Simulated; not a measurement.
# Timings for CoAl47O72: PBEsol and r²SCAN

The system is a supercell of composition CoAl47O72 with a charge of +1 per cell. A run at the r²SCAN level (120 atoms, 1×1×1 shifted k mesh) needed 7.0 s, on one NVIDIA GB200 GPU and 8 threads of an Arm Neoverse V2. Every run below took under ten seconds.

Cell: 120 atoms, edges of 9.548, 9.548 and 13.014 Å, angles of 90°, 90° and 120°, 8.56 Å³ per atom. Single point with forces, populations and analysis of states, run with an electronic-structure code. Settings: plane waves to 500 eV with PAW; a 1×1×1 shifted k mesh; spin-polarised; symmetry off. r²SCAN took 7.0 s on one NVIDIA GB200 GPU and 8 threads of an Arm Neoverse V2. Result: gap 0.97 eV, net moment 1.00 μB.

Starting cell: 120 atoms, edges of 9.548, 9.548 and 13.014 Å, angles of 90°, 90° and 120°, 8.56 Å³ per atom. Its atoms' positions may differ from those above. Relaxation of the atoms, computed with an electronic-structure code. Further output: populations. Settings: plane waves to 420 eV with PAW; a 1×1×1 shifted k mesh; spin-polarised; symmetry off. PBEsol took 8.1 s on one NVIDIA GB200 GPU and 8 threads of an Arm Neoverse V2. Result: gap 0.19 eV, net moment 1.00 μB.

The r²SCAN run was launched with `dft run in.yaml --threads 8 --pin off --max-ram 118750MiB --runs-dir r --events-out ev --progress --plain --backend cuda --devices 0, --max-vram 170GiB`.

Times are wall-clock times, each measured once on a host shared with other jobs, which makes it rough. Other jobs may have used the GPU too. The program was a development build of December 2026, and later builds may differ in speed. With spin, its times can include a search for a lower state. Gaps lie between the cell's highest filled and lowest empty level on the k mesh. The 1×1×1 mesh is coarse, and a denser one would cost more. The results hold for the settings shown, and need not be converged.
